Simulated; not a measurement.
What HF and r²SCAN cost for CH2FOSe

CH2FOSe (SMILES [O][Se]CF) has 6 atoms, and is taken here as neutral and with spin multiplicity 2. A run at the r²SCAN-D4/def2-SVP level (84 basis functions) took 2.5 s, on 2 threads of an Arm Neoverse V1. Every run below took under ten seconds.

Neighbour distances: Se–O 1.61 Å, C–Se 2.01 Å, C–F 1.36 Å, C–H 1.09 Å. Single points, computed with an electronic-structure code. Settings: unrestricted. Each run used 2 threads of an Arm Neoverse V1.

Method     Basis                    Energy (hartree)  Wall time  Notes
r²SCAN-D4  def2-SVP (84 functions)  −2615.28151       2.5 s      no search from other starts
HF         STO-3G (35 functions)    −2583.93080       0.50 s

No cost ratio is given, since the runs differ in settings.

The r²SCAN-D4/def2-SVP run was launched with:
    dft run input.yaml --threads 2 --pin off --max-ram 4350MiB --events-out events.jsonl --progress --plain --runs-dir runs

Each time is the wall time of a single run on a host shared with other jobs, which makes it rough. The program was a development build of December 2026, and later builds may differ in speed. Unless noted, its times include a search for a lower state from other starts. Results belong to these settings; their convergence is not shown here.
